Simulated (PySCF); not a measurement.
# The cost of calculations on C5H7F2O

C5H7F2O (SMILES C=C([O-])C(F)(F)CC) has 15 atoms, and is taken here with a charge of −1 and with spin multiplicity 1. A TDDFT calculation at the PBE0/def2-SVPD level (225 basis functions) took 45 s in PySCF, on 1 thread of an Arm Neoverse V2. Every run below took under a minute.

Neighbour distances: C–F 1.39 Å, C–O 1.27 Å, C–C 1.35 to 1.56 Å, C–H 1.08 to 1.10 Å. TDDFT calculations with polarisability, run with PySCF 2.14.0 (with in-house routines). Settings: def2-SVPD (225 functions); density fitting. Hardware for each run: 1 thread of an Arm Neoverse V2.
- PW91 (3 singlets and 2 triplets; Tamm–Dancoff): 44 s; lowest singlet excitation 2.74 eV, HOMO–LUMO gap 2.72 eV
- PBE0 (6 singlets and 2 triplets): 45 s; lowest singlet excitation 3.82 eV, HOMO–LUMO gap 4.59 eV

No cost ratio is given, since the runs differ in settings.

Each time is the wall time of a single run on a host shared with other jobs, which makes it rough. Results belong to these settings; their convergence is not shown here.
